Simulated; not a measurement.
# The cost of calculations on HfHO

HfHO has 3 atoms, and is taken here with a charge of +1 and with spin multiplicity 5, which need not be its ground state. A run at the CCSD(T)/def2-QZVPP level (168 basis functions) took 68 s, on one NVIDIA H100 GPU and 2 threads of an AMD EPYC 7R13 (Zen 3). Every run below took under five minutes.

Neighbour distances: Hf–O 1.84 Å, Hf–H 1.95 Å. Single points, computed with an electronic-structure code. Settings: unrestricted; core potential.

| Method | Basis | Energy (hartree) | Correlation energy (hartree) | Wall time | Hardware | Notes |
| --- | --- | --- | --- | --- | --- | --- |
| PBE | def2-SVP (51 functions) | −123.18584 | – | 24 s | 1 thread, Arm Neoverse V1 |  |
| r²SCAN | def2-SVP (51 functions) | −123.23675 | – | 28 s | 1 thread, Arm Neoverse V1 |  |
| HF | def2-SVP (51 functions) | −122.42256 | – | 2.6 s | 1 thread, Arm Neoverse V1 |  |
| B3LYP | def2-SVP (51 functions) | −123.26139 | – | 7.0 s | 1 thread, Arm Neoverse V1 |  |
| PBE0 | def2-SVP (51 functions) | −123.15167 | – | 7.0 s | 1 thread, Arm Neoverse V1 |  |
| ωB97M-V | def2-SVP (51 functions) | −123.12617 | – | 41 s | 1 thread, Arm Neoverse V1 |  |
| B2PLYP | def2-SVP (51 functions) | −123.00658 | – | 25 s | 1 thread, Arm Neoverse V1 | 5 frozen orbitals |
| RPA@PBE | def2-SVP (51 functions) | −122.73882 | −0.35536 | 29 s | 1 thread, Arm Neoverse V1 | 5 frozen orbitals |
| CCSD(T) | def2-SVP (51 functions) | −122.62022 | −0.19766 | 26 s | 1 thread, Arm Neoverse V1 | 5 frozen orbitals |
| CCSD(T) | def2-QZVPP (168 functions) | −122.81150 | −0.27033 | 68 s | 1 × NVIDIA H100 + 2 threads, AMD EPYC 7R13 (Zen 3) | 5 frozen orbitals |
| CCSDT(Q) | def2-SVP (51 functions) | −122.62156 | −0.19900 | 97 s | 1 thread, Arm Neoverse V1 | 5 frozen orbitals |

No ratio to PBE/def2-SVP is drawn for the higher levels, because of different hardware or settings or searches for a lower state. CCSDT(Q)/def2-SVP lies 1.34 millihartree below CCSD(T)/def2-SVP.

The CCSD(T)/def2-QZVPP run was launched with `dft run in.yaml --threads 2 --pin off --events-out ev --progress --plain --max-ram 24576MiB --backend cuda --devices 0, --max-vram 18GiB`.

Each time is the wall time of a single run on a shared host, where other jobs can slow it. Other jobs may have used the GPU too. The program was a development build of December 2026, and later builds may differ in speed. Unless noted, its times include a search for a lower state from other starts. The results hold for the settings shown, and need not be converged.
